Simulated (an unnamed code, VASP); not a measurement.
# Timings for Na5BrCl4: PBEsol and r²SCAN

The system is a crystal of composition Na5BrCl4. A relaxation of cell and atoms at the r²SCAN+rVV10 level (10 atoms, 6×6×6 k mesh) finished in 1.8 min in the unnamed code, on 4 threads of an Arm Neoverse V2.

Starting cell: 10 atoms, space group Immm, edges of 9.158 Å, angles of 156°, 111° and 74.2°, 28.84 Å³ per atom. Relaxation of cell and atoms, computed with the unnamed code. Settings: plane waves to 500 eV with PAW; a 6×6×6 k mesh; no spin polarisation. r²SCAN+rVV10 took 1.8 min on 4 threads of an Arm Neoverse V2. Result: relaxed volume 27.24 Å³/atom, gap 3.75 eV.

The cell is the same as at the start above. Single point with forces and stress, computed with VASP 6.6.1. Settings: plane waves to 500 eV with PAW (Br, Cl, Na_pv); a 6×6×6 k mesh; no spin polarisation; PBEsol. Result: gap 3.31 eV, pressure 0.0 GPa, largest force 0.007 eV/Å.

The r²SCAN+rVV10 run was launched with `dft run input.yaml --threads 4 --pin off --max-ram 4608MiB --backend cpu --events-out ev --progress --plain --runs-dir out`.

Each time is the wall time of a single run on a shared host, where other jobs can slow it. The unnamed code was a development build of December 2026, and later builds may differ in speed. Gaps are read on the k mesh, which can miss the band edges. Results belong to these settings; their convergence is not shown here.
